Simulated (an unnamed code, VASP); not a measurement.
# Cr: results and run times by method

The system is a crystal of composition Cr. A relaxation of the atoms and part of the cell at the r²SCAN level (1 atom, 9×9×39 k mesh) needed 12 s in the unnamed code, on 8 threads of an Intel Xeon at 2.7 GHz.

Starting cell: 2 atoms, space group R-3m, edges of 3.541 Å, angles of 54.5°, 13.68 Å³ per atom. Relaxation of cell and atoms, run with VASP 6.6.1. Settings: plane waves to 600 eV with PAW (Cr_pv); a 6×6×6 k mesh; no spin polarisation; PBE with 1 MPI rank on an Intel Xeon Platinum 8488C (Sapphire Rapids). Result: relaxed volume 11.83 Å³/atom, no gap.

A busy host probably lengthened the run of PBE.

Starting cell: 1 atom, space group R-3m, edges of 3.855, 3.855 and 2.384 Å, angles of 36°, 144° and 120°, 10.99 Å³ per atom. Relaxation of the atoms and part of the cell, computed with the unnamed code. Settings: plane waves to 500 eV with PAW; a 9×9×39 k mesh; no spin polarisation. r²SCAN took 12 s on 8 threads of an Intel Xeon at 2.7 GHz. Result: relaxed volume 10.93 Å³/atom, no gap.

The r²SCAN run was launched with `dft run input.yaml --threads 8 --pin off --max-ram 20480MiB --backend cpu --events-out ev --progress --plain --runs-dir out`.

Each time is the wall time of a single run on a host shared with other jobs, which makes it rough. The unnamed code was a development build of December 2026, and later builds may differ in speed. The results hold for the settings shown, and need not be converged.
